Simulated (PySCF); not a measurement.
# The cost of calculations on C2H13BGe2Si

C2H13BGe2Si (SMILES CB(C)[SiH2][GeH2][GeH3]) has 19 atoms, and is taken here as neutral and with spin multiplicity 1. An NMR calculation at the B3LYP/pcSseg-1 level (222 basis functions) took 83 s in PySCF, on 1 thread of an Arm Neoverse N1. Every run below took under five minutes.

Neighbour distances include: Ge–Ge 2.42 Å, Ge–Si 2.40 Å, B–Si 2.03 Å, B–C 1.57 Å. NMR calculations, run with PySCF 2.14.0 (with in-house routines). Settings: pcSseg-1 (222 functions); density fitting. Each one ran with 1 thread of an Arm Neoverse N1.
- B3LYP: 83 s; mean C shielding 156.3 ppm, mean H shielding 28.87 ppm, HOMO–LUMO gap 5.58 eV
- PBE0 (continuum solvent, chloroform): 88 s; mean C shielding 161.0 ppm, mean H shielding 28.70 ppm, HOMO–LUMO gap 5.99 eV

No cost ratio is given, since the runs differ in settings.

Times are wall-clock times, each measured once on a shared host, where other jobs can slow it. Results belong to these settings; their convergence is not shown here.
